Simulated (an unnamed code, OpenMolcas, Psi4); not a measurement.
# How long does CCSD(T) take for CH5BO2?

CH5BO2 has 9 atoms, and is taken here with a charge of +1 and with spin multiplicity 2. A run at the CCSD(T)/cc-pVDZ level (81 basis functions) needed 82 s in the unnamed code, on 1 thread of an Arm Neoverse V2.

Neighbour distances include: C–O 1.41 Å, B–O 1.36 Å, O–H 0.96 Å, C–H 1.09 Å. Single points, computed with the unnamed code. Settings: cc-pVDZ (81 functions); unrestricted. Each run used 1 thread of an Arm Neoverse V2.

| Method | Energy (hartree) | Correlation energy (hartree) | Wall time | Notes |
| --- | --- | --- | --- | --- |
| PBE | −215.86051 | – | 12 s |  |
| revPBE | −216.05289 | – | 13 s |  |
| r²SCAN | −216.00067 | – | 25 s |  |
| HF | −214.91871 | – | 4.8 s |  |
| B3LYP | −216.11859 | – | 15 s |  |
| HSE06 | −215.85507 | – | 15 s |  |
| ωB97M-V | −216.01764 | – | 2.0 min |  |
| B2PLYP | −215.90100 | – | 19 s | 4 frozen orbitals |
| MP2 | −215.47556 | −0.55685 | 5.1 s | 4 frozen orbitals |
| RPA@PBE | −215.81380 | −0.95627 | 29 s | 4 frozen orbitals |
| CCSD(T) | −215.54253 | −0.62382 | 82 s | 4 frozen orbitals |

No ratio to PBE is drawn for the higher levels, because of different settings or searches for a lower state. MP2 gives 89 % of the correlation energy of CCSD(T).

The geometry is the same as above. Single points, run with Psi4 1.11. Settings: cc-pVDZ (81 functions); unrestricted.

| Method | Energy (hartree) | Correlation energy (hartree) | Hardware | Notes |
| --- | --- | --- | --- | --- |
| PBE | −215.86051 | – | 1 thread, Intel Xeon Platinum 8259CL (Cascade Lake) | also forces |
| r²SCAN | −216.00068 | – | 1 thread, Intel Xeon Platinum 8259CL (Cascade Lake) | also forces |
| HF | −214.91871 | – | 1 thread, AMD EPYC 9R45 (Zen 5) | also forces |
| HSE06 | −215.88477 | – | 1 thread, AMD EPYC 9R45 (Zen 5) |  |
| B2PLYP | −215.90100 | – | 1 thread, Intel Xeon Platinum 8259CL (Cascade Lake) | 4 frozen orbitals; density fitting for correlation |
| MP2 | −215.47556 | −0.55685 | 1 thread, AMD EPYC 9R45 (Zen 5) | 4 frozen orbitals |
| MP3 | −215.50588 | −0.58717 | 1 thread, AMD EPYC 7R43 (Zen 3) | 4 frozen orbitals |
| CCSD | −215.52522 | −0.60651 | 1 thread, AMD EPYC 9R45 (Zen 5) | 4 frozen orbitals |

MP2 gives 92 % of the correlation energy of CCSD. The T1 diagnostic reaches 0.060, so coupled cluster is less dependable here than usual.

The geometry is the same as above. Single points, run with OpenMolcas 26.06. Settings: cc-pVDZ (81 functions). Each run used 1 thread of an Arm Neoverse V1.

| Method | Energy (hartree) | Notes |
| --- | --- | --- |
| PBE | −215.86051 | unrestricted |
| r²SCAN | −216.00067 | unrestricted |
| HF | −214.91871 | unrestricted |
| B3LYP | −216.11859 | unrestricted |
| CCSD(T) | −215.54243 | 4 frozen orbitals; restricted open-shell |

The CCSD(T) (unnamed code) run was launched with `dft run run.yaml --threads 1 --pin off --max-ram 3480MiB --events-out events.jsonl --progress --plain --runs-dir runs`.

Each time is the wall time of a single run on a shared host, where other jobs can slow it. The unnamed code was a development build of December 2026, and later builds may differ in speed. Unless noted, its times include a search for a lower state from other starts. The results hold for the settings shown, and need not be converged.
